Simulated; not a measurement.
# Timings for Si3NH8Br: r²SCAN, CCSD(T) and more

Si3NH8Br (SMILES [SiH3]N[SiH]([SiH3])Br) has 13 atoms, and is taken here as neutral and with spin multiplicity 1. A run at the CCSD(T)/def2-SVP level (140 basis functions) took 68 s, on 2 threads of an AMD EPYC (Zen 3).

Neighbour distances include: Si–Br 2.28 Å, Si–Si 2.35 Å, Si–N 1.74 to 1.76 Å, Si–H 1.50 to 1.51 Å. Single points, run with an electronic-structure code. Hardware for each run: 2 threads of an AMD EPYC (Zen 3).
- MP2 (def2-TZVPP, 317 functions; 25 frozen orbitals): 37 s; energy −3499.34171 hartree, correlation energy −0.86257 hartree
- CCSD(T) (def2-SVP, 140 functions; 25 frozen orbitals): 68 s; energy −3498.56712 hartree, correlation energy −0.78443 hartree

No cost ratio is given, since the runs differ in settings.

Another geometry was used too. Neighbour distances include: Si–Br 2.25 Å, Si–Si 2.30 Å, Si–N 1.73 to 1.74 Å, Si–H 1.46 to 1.47 Å. Single point, run with an electronic-structure code. Settings: def2-SVP (140 functions); no search from other starts. r²SCAN-D4 took 6.0 s on 2 threads of an AMD EPYC (Zen 3). Result: energy −3501.52971 hartree, HOMO–LUMO gap 5.51 eV.

The CCSD(T)/def2-SVP run was launched with `dft run input.yaml --threads 2 --pin off --max-ram 5220MiB --events-out events.jsonl --progress --plain --runs-dir runs`.

Times are wall-clock times, each measured once on a shared host, where other jobs can slow it. The times of the program are those of a development build of December 2026. Unless noted, its times include a search for a lower state from other starts. The results hold for the settings shown, and need not be converged.
